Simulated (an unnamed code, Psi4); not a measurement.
# MgNH2: results and run times by method

MgNH2 (SMILES [NH2][Mg]) has 4 atoms, and is taken here as neutral and with spin multiplicity 2.

Neighbour distances: Mg–N 1.90 Å, N–H 1.01 Å. Single points, run with the unnamed code. Settings: STO-3G (16 functions); unrestricted. Each run used 1 thread of an Arm Neoverse V1.

| Method | Energy (hartree) | Correlation energy (hartree) | Wall time | Notes |
| --- | --- | --- | --- | --- |
| PBE | −252.47827 | – | 1.4 s |  |
| revPBE | −252.62177 | – | 1.3 s |  |
| r²SCAN | −252.63041 | – | 3.6 s |  |
| HF | −251.93843 | – | 0.10 s |  |
| B3LYP | −252.69319 | – | 1.7 s |  |
| PBE0 | −252.52500 | – | 1.6 s |  |
| ωB97M-V | −252.70056 | – | 23 s |  |
| B2PLYP | −252.48296 | – | 2.0 s | 2 frozen orbitals |
| MP2 | −252.00110 | −0.06267 | 0.10 s | 2 frozen orbitals |
| RPA@PBE | −252.07434 | −0.15082 | 1.7 s | 2 frozen orbitals |
| CCSD(T) | −252.01812 | −0.07969 | 0.22 s | 2 frozen orbitals |
| CCSDT | −252.01831 | −0.07987 | 1.6 s | 2 frozen orbitals |
| CCSDT(Q) | −252.01832 | −0.07988 | 1.7 s | 2 frozen orbitals |
| CCSDTQ | −252.01831 | −0.07988 | 84 s | 2 frozen orbitals |
| full CI | −252.01831 | – | 56 s | 2 frozen orbitals |

No ratio to PBE is drawn for the higher levels, because of different settings or searches for a lower state. CCSDTQ lies 0.19 millihartree below CCSD(T).

The geometry is the same as above. Single points, run with Psi4 1.11. Settings: unrestricted; density fitting.

| Method | Basis | Energy (hartree) | Correlation energy (hartree) | Dipole (D) | Notes |
| --- | --- | --- | --- | --- | --- |
| revM06-L | cc-pVQZ (174 functions) | −256.30694 | – | 0.63 | DKH2 |
| revTPSSh | cc-pVQZ (174 functions) | −255.97098 | – | 0.71 |  |
| MP2 | heavy-aug-cc-pVTZ (124 functions) | −255.53989 | −0.28912 | – | no frozen orbitals; density fitting for correlation |

No ratio to revM06-L/cc-pVQZ is drawn for revTPSSh/cc-pVQZ or MP2/heavy-aug-cc-pVTZ, since the runs differ in hardware and settings.

The MP2/heavy-aug-cc-pVTZ run was launched with `psi4 job.dat job.out -n 1`.

Times are wall-clock times, each measured once on a host shared with other jobs, which makes it rough. The unnamed code was a development build of December 2026, and later builds may differ in speed. Unless noted, its times include a search for a lower state from other starts. The results hold for the settings shown, and need not be converged.
